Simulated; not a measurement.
# C4H3BBrF at 2 levels of theory: results, times and hardware

C4H3BBrF (SMILES FC1=CC(Br)=CB1) has 10 atoms, and is taken here as neutral and with spin multiplicity 1. A run at the r²SCAN-D4/def2-SVP level (131 basis functions) needed 2.8 s, on 2 threads of an Intel Xeon Platinum 8259CL (Cascade Lake). Every run below took under ten seconds.

Neighbour distances include: C–Br 1.88 Å, C–F 1.34 Å, C–C 1.33 to 1.48 Å, B–C 1.55 to 1.59 Å. Single points, computed with an electronic-structure code. Each one ran with 2 threads of an Intel Xeon Platinum 8259CL (Cascade Lake).

| Method | Basis | Energy (hartree) | HOMO–LUMO gap (eV) | Wall time | Notes |
| --- | --- | --- | --- | --- | --- |
| r²SCAN-D4 | def2-SVP (131 functions) | −2852.32947 | 1.70 | 2.8 s | no search from other starts |
| HF | STO-3G (51 functions) | −2818.37698 | – | 0.53 s |  |

No cost ratio is given, since the runs differ in settings.

The r²SCAN-D4/def2-SVP run was launched with `dft run input.yaml --threads 2 --pin off --max-ram 5220MiB --events-out events.jsonl --progress --plain --runs-dir runs`.

Times are wall-clock times, each measured once on a shared host, where other jobs can slow it. The program was a development build of December 2026, and later builds may differ in speed. Unless noted, its times include a search for a lower state from other starts. The results hold for the settings shown, and need not be converged.
